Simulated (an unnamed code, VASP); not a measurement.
The cost of calculations on B24O37

The system is a supercell of composition B24O37. A run at the HSE06 level (61 atoms, 1×1×1 shifted k mesh) took 1.7 min in the unnamed code, on 8 threads of an Intel Xeon at 2.5 GHz (Skylake/Cascade Lake), building on an earlier run.

Cell: 61 atoms, edges of 11.257, 11.257 and 9.429 Å, angles of 131.3°, 131.3° and 84°, 8.98 Å³ per atom. Single points with forces, computed with the unnamed code. Settings: no spin polarisation. Hardware for each run: 8 threads of an Intel Xeon at 2.5 GHz (Skylake/Cascade Lake).

Method  Basis                         k mesh         Gap (eV)  Largest force (eV/Å)  Wall time  Notes
PBEsol  PAW (an earlier set), 420 eV  2×2×2 shifted  4.35      0.057                 25 s       started from an earlier run; also populations and analysis of states
r²SCAN  PAW (an earlier set), 500 eV  1×1×1 shifted  5.18      0.309                 17 s
HSE06   PAW (an earlier set), 420 eV  1×1×1 shifted  6.86      0.894                 1.7 min    started from an earlier run; also populations and analysis of states

No ratio to PBEsol is drawn for r²SCAN or HSE06, since the runs differ in settings.

The cell is the same as above. Single point with forces and stress, run with VASP 6.6.1. Settings: plane waves to 520 eV with PAW (B, O); a 1×1×1 shifted k mesh; no spin polarisation; symmetry off; HSE06 (PRECFOCK = Fast) on one NVIDIA H100 GPU and 1 MPI rank on an AMD EPYC 7R13 (Zen 3). Result: gap 6.85 eV, pressure −1.0 GPa, largest force 0.603 eV/Å.

The forces show that the atoms are well away from equilibrium.

The HSE06 (unnamed code) run was launched with:
    dft run input.yaml --threads 8 --pin off --max-ram 19783MiB --backend cpu --events-out ev --progress --plain --runs-dir out

Times are wall-clock times, each measured once on a host shared with other jobs, which makes it rough. The unnamed code was a development build of December 2026, and later builds may differ in speed. Gaps lie between the cell's highest filled and lowest empty level on the k mesh. The 1×1×1 and 2×2×2 meshes are coarse, and a denser one would cost more. The results hold for the settings shown, and need not be converged.
